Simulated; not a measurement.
# Timings for C4H2F2Si: r²SCAN, CCSD(T) and more

C4H2F2Si (SMILES C=C=C=C=[Si](F)F) has 9 atoms, and is taken here as neutral and with spin multiplicity 1. A run at the CCSD(T)/def2-SVP level (112 basis functions) finished in 19 s, on 2 threads of an Arm Neoverse V2.

Neighbour distances: Si–F 1.60 Å, Si–C 1.68 Å, C–C 1.29 to 1.32 Å, C–H 1.10 Å. Single points, run with an electronic-structure code. Hardware for each run: 2 threads of an Arm Neoverse V2.

| Method | Basis | Energy (hartree) | Correlation energy (hartree) | Wall time | Notes |
| --- | --- | --- | --- | --- | --- |
| MP2 | def2-TZVPP (256 functions) | −641.76468 | −1.21300 | 9.6 s | 11 frozen orbitals |
| CCSD(T) | def2-SVP (112 functions) | −641.03604 | −1.02831 | 19 s | 11 frozen orbitals |

No cost ratio is given, since the runs differ in settings.

Another geometry was used too. Neighbour distances: Si–F 1.59 Å, Si–C 1.75 Å, C–C 1.27 to 1.31 Å, C–H 1.08 Å. Single point, run with an electronic-structure code. Settings: def2-SVP (112 functions); no search from other starts. r²SCAN-D4 took 2.3 s on 2 threads of an Arm Neoverse V2. Result: energy −642.19128 hartree, HOMO–LUMO gap 2.29 eV.

The CCSD(T)/def2-SVP run was launched with `dft run input.yaml --threads 2 --pin off --max-ram 5220MiB --events-out events.jsonl --progress --plain --runs-dir runs`.

Times are wall-clock times, each measured once on a host shared with other jobs, which makes it rough. The times of the program are those of a development build of December 2026. Unless noted, its times include a search for a lower state from other starts. The results hold for the settings shown, and need not be converged.
